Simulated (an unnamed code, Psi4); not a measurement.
# Timings for BNH3O: PBE and more

BNH3O (SMILES [NH]BO) has 6 atoms, and is taken here as neutral and with spin multiplicity 2.

Neighbour distances at the start include: B–O 1.35 Å, B–N 1.34 Å, O–H 0.96 Å, N–H 1.00 Å. Geometry optimisations, run with the unnamed code. Settings: def2-SVP (57 functions); unrestricted.

| Method | Energy (hartree) | Dipole (D) | Wall time | Hardware |
| --- | --- | --- | --- | --- |
| PBE-D4 | −156.32469 | 1.97 | 28 s | 1 thread, Arm Neoverse V1 |
| B3LYP | −156.51921 | 1.99 | 59 s | 1 thread, Intel Xeon at 2.5 GHz (Skylake/Cascade Lake) |

No ratio is drawn from the two times, since the runs differ in hardware and settings.

Another geometry was used too. Neighbour distances include: B–O 1.36 Å, B–N 1.42 Å, O–H 0.96 Å, N–H 1.00 Å. Single point, run with Psi4 1.11. Settings: def2-TZVP (111 functions); unrestricted; density fitting; density fitting for correlation; MP2 (3 frozen orbitals). Result: energy −156.31683 hartree, correlation energy −0.50227 hartree.

The MP2/def2-TZVP run was launched with `psi4 -i bh3no.inp -o bh3no.out -n 1`.

Each time is the wall time of a single run on a shared host, where other jobs can slow it. The times of the unnamed code are those of a development build of December 2026. Unless noted, its times include a search for a lower state from other starts. The results hold for the settings shown, and need not be converged.
